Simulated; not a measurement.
# The cost of calculations on BH2ClF4

BH2ClF4 has 8 atoms, and is taken here as neutral and with spin multiplicity 1. A run at the CCSD(T)/def2-TZVPP level (225 basis functions) needed 82 s, on 8 threads of an Arm Neoverse V2. Every run below took under five minutes.

Neighbour distances: B–Cl 1.78 Å, B–F 1.30 to 1.31 Å, F–H 0.94 Å. No bond of normal length joins BClF2, HF and HF, which come within 1.68 Å. The geometry need not be a minimum. Single points, computed with an electronic-structure code. Hardware for each run: 8 threads of an Arm Neoverse V2.

| Method | Basis | Energy (hartree) | Correlation energy (hartree) | HOMO–LUMO gap (eV) | Wall time | Notes |
| --- | --- | --- | --- | --- | --- | --- |
| BLYP-D4 | def2-TZVPP (225 functions) | −885.97658 | – | – | 0.75 s |  |
| PBE-D4 | def2-TZVPP (225 functions) | −885.40855 | – | – | 0.80 s |  |
| B97M-V | def2-TZVPP (225 functions) | −885.75670 | – | – | 3.0 s |  |
| r²SCAN-D4 | def2-TZVPP (225 functions) | −885.80408 | – | – | 1.6 s |  |
| HF | STO-3G (36 functions) | −872.36546 | – | – | 0.10 s |  |
| B3LYP-D4 | def2-TZVPP (225 functions) | −886.04054 | – | – | 1.0 s |  |
| PBE0-D4 | def2-TZVPP (225 functions) | −885.44796 | – | 10.37 | 1.1 s |  |
| ωB97M-V | def2-TZVPP (225 functions) | −885.88208 | – | – | 2.9 s |  |
| B2PLYP | def2-TZVPP (225 functions) | −885.65173 | – | – | 2.0 s | 10 frozen orbitals |
| MP2 | def2-QZVPP (415 functions) | −884.96790 | −1.45320 | – | 7.0 s | 10 frozen orbitals |
| RPA@PBE | def2-TZVPP (225 functions) | −885.41592 | −2.00547 | – | 2.1 s | 10 frozen orbitals |
| CCSD(T) | def2-TZVPP (225 functions) | −884.87042 | −1.38743 | – | 82 s | 10 frozen orbitals |

With matching settings and hardware, B2PLYP/def2-TZVPP took about 0.68 times as long as B97M-V/def2-TZVPP, RPA@PBE/def2-TZVPP about 0.73 times and CCSD(T)/def2-TZVPP about 28 times. A ratio under one can come from fewer iterations or a quieter host. No ratio to B97M-V/def2-TZVPP is drawn for MP2/def2-QZVPP, since the runs differ in settings.

The CCSD(T)/def2-TZVPP run was launched with `dft run in.yaml --threads 8 --pin off --events-out ev --progress --plain --max-ram 19148MiB`.

Times are wall-clock times, each measured once on a host shared with other jobs, which makes it rough. The program was a development build of December 2026, and later builds may differ in speed. Unless noted, its times include a search for a lower state from other starts. Results belong to these settings; their convergence is not shown here.
